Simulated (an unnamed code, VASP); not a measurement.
RhC: results and run times by method

The system is a crystal of composition RhC. A run at the r²SCAN level (2 atoms, 14×14×14 k mesh) took 61 s in VASP, with 1 MPI rank on an Intel Xeon.

Cell: 2 atoms, space group Pm-3m, edges of 2.532 Å, angles of 90°, 8.12 Å³ per atom. Single points, run with VASP 6.6.1. Settings: a 14×14×14 k mesh; no spin polarisation. Hardware for each run: 1 MPI rank on an Intel Xeon.

Method  Basis                   Gap (eV)  Pressure (GPa)  Wall time  Notes
PBE     PAW (C, Rh_pv), 600 eV  none      81.9            15 s       also fields on a grid
r²SCAN  PAW (C, Rh_pv), 660 eV  none      80.2            61 s

No ratio is drawn from the two times, since the runs differ in settings. The time of r²SCAN includes a first step with PBE, which took 18 s.

Starting cell: 2 atoms, space group Pm-3m, edges of 2.714 Å, angles of 90°, 10.00 Å³ per atom. Relaxation of cell and atoms, computed with the unnamed code. Further output: fields on a grid. Settings: plane waves to 500 eV with PAW; a 14×14×14 k mesh; no spin polarisation. r²SCAN result: relaxed volume 9.67 Å³/atom, no gap.

Each step of the r²SCAN (VASP) run was launched with:
    mpirun -np 1 vasp_std > vasp.out

Times are wall-clock times, each measured once on a shared host, where other jobs can slow it. The unnamed code was a development build of December 2026. The results hold for the settings shown, and need not be converged.
